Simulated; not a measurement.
# What HF and r²SCAN cost for GeSiH2BrF

GeSiH2BrF (SMILES F[SiH]([GeH])Br) has 6 atoms, and is taken here as neutral and with spin multiplicity 3, which need not be its ground state. A run at the r²SCAN-D4/def2-SVP level (106 basis functions) took 3.3 s, on 2 threads of an Intel Xeon at 2.7 GHz. Every run below took under ten seconds.

Neighbour distances include: Si–Br 2.24 Å, Ge–Si 2.33 Å, Si–F 1.61 Å, Ge–H 1.58 Å. Single points, computed with an electronic-structure code. Settings: unrestricted. Each run used 2 threads of an Intel Xeon at 2.7 GHz.

| Method | Basis | Energy (hartree) | Wall time | Notes |
| --- | --- | --- | --- | --- |
| r²SCAN-D4 | def2-SVP (106 functions) | −5040.90907 | 3.3 s | no search from other starts |
| HF | STO-3G (52 functions) | −4981.22739 | 0.86 s |  |

No cost ratio is given, since the runs differ in settings.

The r²SCAN-D4/def2-SVP run was launched with `dft run input.yaml --threads 2 --pin off --max-ram 4350MiB --events-out events.jsonl --progress --plain --runs-dir runs`.

Times are wall-clock times, each measured once on a host shared with other jobs, which makes it rough. The times of the program are those of a development build of December 2026. Unless noted, its times include a search for a lower state from other starts. The results hold for the settings shown, and need not be converged.
